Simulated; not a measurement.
# The cost of calculations on Sc6Sn5

The system is a periodic cell of composition Sc6Sn5. A relaxation of cell and atoms at the r²SCAN level (22 atoms, 8×8×8 k mesh) finished in 12 min, on 8 threads of an Arm Neoverse V1.

Starting cell: 22 atoms, space group Ibam, edges of 10.955 Å, angles of 132.3°, 58.9° and 147.6°, 23.49 Å³ per atom. Relaxations of cell and atoms, run with an electronic-structure code. Settings: an 8×8×8 k mesh; no spin polarisation.
- PBE (plane waves to 420 eV with PAW): 6.4 min on 8 threads of an Arm Neoverse V2; relaxed volume 23.57 Å³/atom, no gap
- r²SCAN (plane waves to 500 eV with PAW): 12 min on 8 threads of an Arm Neoverse V1; relaxed volume 23.37 Å³/atom, no gap

No ratio is drawn from the two times, since the runs differ in hardware and settings.

The r²SCAN run was launched with `dft run input.yaml --threads 8 --pin off --max-ram 20480MiB --backend cpu --events-out ev --progress --plain --runs-dir out`.

Times are wall-clock times, each measured once on a host shared with other jobs, which makes it rough. The times of the program are those of a development build of December 2026. Results belong to these settings; their convergence is not shown here.
